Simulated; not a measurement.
What PBE and r²SCAN cost for RbCd2Br4

The system is a crystal of composition RbCd2Br4. A run at the r²SCAN level (7 atoms, 6×6×6 k mesh) took 71 s, on 1 thread of an Intel Xeon Platinum 8488C (Sapphire Rapids). Every run below took under five minutes.

Cell: 7 atoms, space group Cmmm, edges of 8.467, 8.467 and 5.435 Å, angles of 90°, 90° and 139.3°, 36.27 Å³ per atom. Single points with forces and stress, computed with an electronic-structure code. Settings: a 6×6×6 k mesh; no spin polarisation. Hardware for each run: 1 thread of an Intel Xeon Platinum 8488C (Sapphire Rapids).

Method  Basis        Gap (eV)  Pressure (GPa)  Largest force (eV/Å)  Wall time  Notes
PBE     PAW, 420 eV  none      0.0             0.002                 2.9 min    also bands on a path, DOS, Bader charges, populations and fields on a grid
r²SCAN  PAW, 500 eV  none      −0.9            0.082                 71 s

No ratio is drawn from the two times, since the runs differ in settings.

The r²SCAN run was launched with:
    dft run input.yaml --threads 1 --pin off --max-ram 2560MiB --backend cpu --events-out ev --progress --plain --runs-dir out

Each time is the wall time of a single run on a shared host, where other jobs can slow it. The program was a development build of December 2026, and later builds may differ in speed. The results hold for the settings shown, and need not be converged.
